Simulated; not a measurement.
# C2H6GaNa at 2 levels of theory: results, times and hardware

C2H6GaNa has 10 atoms, and is taken here as neutral and with spin multiplicity 1. A run at the r²SCAN-D4/def2-SVP level (105 basis functions) took 4.8 s, on 1 thread of an Arm Neoverse V1. Every run below took under ten seconds.

Neighbour distances: Na–C 2.36 Å, C–C 1.52 Å, Na–H 2.43 Å, C–H 1.09 to 1.13 Å. No bond of normal length joins C2H6Na and Ga, which come within 2.15 Å. Single points, computed with an electronic-structure code. Each run used 1 thread of an Arm Neoverse V1.
- r²SCAN-D4 (def2-SVP, 105 functions; no search from other starts): 4.8 s; energy −2166.42758 hartree
- HF (STO-3G, 43 functions): 1.4 s; energy −2138.80259 hartree

No ratio is drawn from the two times, since the runs differ in settings.

The r²SCAN-D4/def2-SVP run was launched with `dft run input.yaml --threads 1 --pin off --max-ram 2610MiB --events-out events.jsonl --progress --plain --runs-dir runs`.

Each time is the wall time of a single run on a host shared with other jobs, which makes it rough. The times of the program are those of a development build of December 2026. Unless noted, its times include a search for a lower state from other starts. The results hold for the settings shown, and need not be converged.
